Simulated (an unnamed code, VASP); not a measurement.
CdTe: results and run times by method

The system is a periodic cell of composition CdTe. A run at the HSE06+SOC level (2 atoms, 6×6×6 k mesh) finished in 1.9 min in the unnamed code, on 8 threads of an Intel Xeon Platinum 8259CL (Cascade Lake).

Cell: 2 atoms, edges of 4.571 Å, angles of 60.3°, 34.03 Å³ per atom. Single point with analysis of states, run with the unnamed code. Settings: plane waves to 420 eV with fully relativistic PAW; a 6×6×6 k mesh; noncollinear spin. HSE06+SOC took 1.9 min on 8 threads of an Intel Xeon Platinum 8259CL (Cascade Lake). Result: gap 1.32 eV.

Starting cell: 2 atoms, edges of 4.643, 4.643 and 4.632 Å, angles of 90°, 59.9° and 120°, 35.26 Å³ per atom. Relaxation of the atoms and part of the cell, computed with the unnamed code. Settings: plane waves to 500 eV with PAW; a 9×9×9 k mesh; no spin polarisation. r²SCAN took 10 s on 4 threads of an Intel Xeon 6975P-C (Granite Rapids). Result: relaxed volume 35.31 Å³/atom, gap 1.15 eV.

Cell: 2 atoms, edges of 4.571 Å, angles of 60.3°, 34.03 Å³ per atom. Single point with forces, stress and fields on a grid, computed with VASP 6.6.1. Settings: plane waves to 500 eV with PAW (Cd, Te); an 8×8×8 k mesh; no spin polarisation. PBE result: gap 0.75 eV, pressure 2.7 GPa.

The HSE06+SOC run was launched with:
    dft run input.yaml --threads 8 --pin off --max-ram 12288MiB --backend cpu --events-out ev --progress --plain --runs-dir out

Each time is the wall time of a single run on a shared host, where other jobs can slow it. The unnamed code was a development build of December 2026, and later builds may differ in speed. With spin, its times can include a search for a lower state. Gaps are read on the k mesh, which can miss the band edges. The results hold for the settings shown, and need not be converged.
